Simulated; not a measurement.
# Sn23Se24: results and run times by method

The system is a supercell of composition Sn23Se24 with a charge of −2 per cell. A run at the HSE06 level (47 atoms, 1×1×1 shifted k mesh) took 23 s, on one NVIDIA H100 GPU and 2 threads of an AMD EPYC 7R13 (Zen 3).

Cell: 47 atoms, edges of 11.812, 12.624 and 9.117 Å, angles of 90°, 28.93 Å³ per atom. Single points with forces, computed with an electronic-structure code. Settings: no spin polarisation. Each one ran with one NVIDIA H100 GPU and 2 threads of an AMD EPYC 7R13 (Zen 3).
- PBE (plane waves to 420 eV with PAW (an earlier set); 2×2×2 shifted mesh): 3.3 s; gap 1.35 eV, largest force 0.134 eV/Å
- r²SCAN (plane waves to 500 eV with PAW (an earlier set); 1×1×1 shifted mesh): 4.2 s; gap 1.69 eV, largest force 0.260 eV/Å
- HSE06 (plane waves to 420 eV with PAW (an earlier set); 1×1×1 shifted mesh): 23 s; largest force 0.264 eV/Å

No ratio to PBE is drawn for r²SCAN or HSE06, since the runs differ in settings. At one k point in this cell, the results of HSE06 may be off.

Times are wall-clock times, each measured once on a host shared with other jobs, which makes it rough. Other jobs may have used the GPU too. The program was a development build of December 2026, and later builds may differ in speed. Gaps lie between the cell's highest filled and lowest empty level on the k mesh. The results hold for the settings shown, and need not be converged.
